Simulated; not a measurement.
What PBE and r²SCAN cost for BeCdS4

The system is a crystal of composition BeCdS4. A run at the r²SCAN level (12 atoms, 6×4×4 k mesh) took 12 min, on 1 thread of an Arm Neoverse V2.

Cell: 12 atoms, space group P2_1, edges of 5.667, 6.340 and 6.352 Å, angles of 90°, 90.7° and 90°, 19.02 Å³ per atom. Single points with forces and stress, computed with an electronic-structure code. Settings: no spin polarisation. Each run used 1 thread of an Arm Neoverse V2.

Method  Basis        k mesh  Gap (eV)  Pressure (GPa)  Largest force (eV/Å)  Wall time  Notes
PBE     PAW, 420 eV  4×2×2   1.73      0.0             0.034                 10 s
r²SCAN  PAW, 500 eV  6×4×4   1.93      −1.3            0.248                 12 min     also bands on a path, DOS, populations and fields on a grid

No cost ratio is given, since the runs differ in settings.

The r²SCAN run was launched with:
    dft run input.yaml --threads 1 --pin off --max-ram 2560MiB --backend cpu --events-out ev --progress --plain --runs-dir out

Times are wall-clock times, each measured once on a shared host, where other jobs can slow it. The program was a development build of December 2026, and later builds may differ in speed. Gaps are read on the k mesh, which can miss the band edges. The results hold for the settings shown, and need not be converged.
